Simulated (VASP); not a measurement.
# KFe2Se2: results and run times by method

The system is a crystal of composition KFe2Se2. A run at the r²SCAN level (5 atoms, 6×6×6 k mesh) needed 29 min in VASP, with 1 MPI rank on an Intel Xeon Platinum 8488C (Sapphire Rapids).

Cell: 5 atoms, space group I4/mmm, edges of 7.919 Å, angles of 152.4°, 152.4° and 39.5°, 21.34 Å³ per atom. Single points with forces, stress, populations and fields on a grid, run with VASP 6.6.1. Settings: plane waves to 520 eV with PAW (Fe, K_sv, Se); spin-polarised. Each one ran with 1 MPI rank on an Intel Xeon Platinum 8488C (Sapphire Rapids).

| Method | k mesh | Gap (eV) | Pressure (GPa) | Largest force (eV/Å) | Net moment (μB) | Wall time |
| --- | --- | --- | --- | --- | --- | --- |
| PBE | 10×10×10 | none | −0.3 | 0.012 | 6.02 | 42 min |
| r²SCAN | 6×6×6 | none | 1.2 | 0.299 | 6.94 | 29 min |

No cost ratio is given, since the runs differ in settings. The time of r²SCAN includes a first step with PBE, which took 6.0 min.

Each step of the r²SCAN run was launched with `mpirun -np 1 vasp_std > vasp.out`.

Times are wall-clock times, each measured once on a host shared with other jobs, which makes it rough. Results belong to these settings; their convergence is not shown here.
